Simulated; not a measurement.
# The cost of calculations on SiHF2

SiHF2 has 4 atoms, and is taken here as neutral and with spin multiplicity 2. A run at the CCSD(T)/def2-TZVPP level (118 basis functions) took 14 s, on 2 threads of an Arm Neoverse V1. Every run below took under a minute.

Neighbour distances: Si–F 1.64 Å, F–H 0.93 Å. No bond of normal length joins HF and SiF, which come within 2.22 Å. Single points, run with an electronic-structure code. Settings: def2-TZVPP (118 functions); unrestricted. Hardware for each run: 2 threads of an Arm Neoverse V1.

| Method | Energy (hartree) | Correlation energy (hartree) | Wall time | Notes |
| --- | --- | --- | --- | --- |
| PBE-D4 | −489.52770 | – | 3.3 s |  |
| r²SCAN-D4 | −489.74927 | – | 8.0 s |  |
| B3LYP-D4 | −489.88835 | – | 2.0 s |  |
| PBE0-D4 | −489.54915 | – | 2.2 s |  |
| ωB97M-V | −489.79512 | – | 14 s |  |
| CCSD(T) | −489.11916 | −0.63283 | 14 s | 7 frozen orbitals |

No ratio to PBE-D4 is drawn for the higher levels, because of different settings or searches for a lower state.

The CCSD(T) run was launched with `dft run in.yaml --threads 2 --pin off --events-out ev --progress --plain --max-ram 4352MiB`.

Each time is the wall time of a single run on a shared host, where other jobs can slow it. The times of the program are those of a development build of December 2026. Unless noted, its times include a search for a lower state from other starts. Results belong to these settings; their convergence is not shown here.
